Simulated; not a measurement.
# C3H7AlO at 8 levels of theory: results, times and hardware

C3H7AlO (SMILES O[C]1([AlH2])CC1) has 12 atoms, and is taken here as neutral and with spin multiplicity 1. A run at the CCSD(T)/def2-TZVPP level (264 basis functions) needed 79 s, on 4 threads of an Intel Xeon Platinum 8488C (Sapphire Rapids). Every run below took under five minutes.

Neighbour distances include: Al–C 1.95 Å, C–O 1.42 Å, C–C 1.49 to 1.52 Å, Al–H 1.59 Å. Single points, computed with an electronic-structure code. Each one ran with 4 threads of an Intel Xeon Platinum 8488C (Sapphire Rapids).

| Method | Basis | Energy (hartree) | Correlation energy (hartree) | HOMO–LUMO gap (eV) | Dipole (D) | Wall time | Notes |
| --- | --- | --- | --- | --- | --- | --- | --- |
| PBE-D4 | def2-TZVPP (264 functions) | −435.83163 | – | 3.32 | 1.06 | 2.2 s | also forces |
| r²SCAN-D4 | def2-TZVPP (264 functions) | −436.06773 | – | 3.88 | 1.09 | 3.4 s | also forces |
| B3LYP-D4 | def2-TZVPP (264 functions) | −436.24712 | – | 4.99 | 1.12 | 4.0 s | also forces |
| PBE0-D4 | def2-TZVPP (264 functions) | −435.87180 | – | 5.42 | – | 2.4 s |  |
| ωB97X-V | def2-TZVPP (264 functions) | −436.10910 | – | 9.64 | – | 6.0 s |  |
| B2PLYP | def2-TZVPP (264 functions) | −435.92513 | – | – | – | 4.4 s | 9 frozen orbitals |
| MP2 | def2-QZVPP (508 functions) | −435.37544 | −0.88195 | – | – | 20 s | 9 frozen orbitals |
| CCSD(T) | def2-TZVPP (264 functions) | −435.37633 | −0.89892 | – | – | 79 s | 9 frozen orbitals |

At the same numerical settings on the same kind of machine, r²SCAN-D4/def2-TZVPP took about 1.6 times as long as PBE-D4/def2-TZVPP, and B3LYP-D4/def2-TZVPP about 1.9 times. No ratio to PBE-D4/def2-TZVPP is drawn for the other higher levels, since the runs differ in settings.

The CCSD(T)/def2-TZVPP run was launched with `dft run in.yaml --threads 4 --pin off --events-out ev --progress --plain --max-ram 10444MiB`.

Times are wall-clock times, each measured once on a host shared with other jobs, which makes it rough. The program was a development build of December 2026, and later builds may differ in speed. Unless noted, its times include a search for a lower state from other starts. Results belong to these settings; their convergence is not shown here.
